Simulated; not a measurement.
# Ba7Zr8FeO24 at 2 levels of theory: results, times and hardware

The system is a supercell of composition Ba7Zr8FeO24 with a charge of −1 per cell. A run at the r²SCAN level (40 atoms, 1×1×1 shifted k mesh) took 5.4 s, on one NVIDIA GB200 GPU and 8 threads of an Arm Neoverse V2. Every run below took under a minute.

Cell: 40 atoms, edges of 8.362 Å, angles of 90°, 14.62 Å³ per atom. Single point with forces, populations and analysis of states, computed with an electronic-structure code. Settings: plane waves to 500 eV with PAW; a 1×1×1 shifted k mesh; spin-polarised; symmetry off. r²SCAN took 5.4 s on one NVIDIA GB200 GPU and 8 threads of an Arm Neoverse V2. Result: gap 1.60 eV, net moment 3.00 μB.

Starting cell: 40 atoms, edges of 8.362 Å, angles of 90°, 14.62 Å³ per atom. Its atoms' positions may differ from those above. Relaxation of the atoms, computed with an electronic-structure code. Further output: populations. Settings: plane waves to 420 eV with PAW; a 1×1×1 shifted k mesh; spin-polarised; symmetry off. PBEsol took 25 s on one NVIDIA GB200 GPU and 8 threads of an Arm Neoverse V2. Result: gap 0.84 eV, net moment 3.00 μB.

The r²SCAN run was launched with `dft run in.yaml --threads 8 --pin off --max-ram 118750MiB --runs-dir r --events-out ev --progress --plain --backend cuda --devices 0, --max-vram 170GiB`.

Each time is the wall time of a single run on a host shared with other jobs, which makes it rough. Other jobs may have used the GPU too. The program was a development build of December 2026, and later builds may differ in speed. With spin, its times can include a search for a lower state. Gaps lie between the cell's highest filled and lowest empty level on the k mesh. The 1×1×1 mesh is coarse, and a denser one would cost more. Results belong to these settings; their convergence is not shown here.
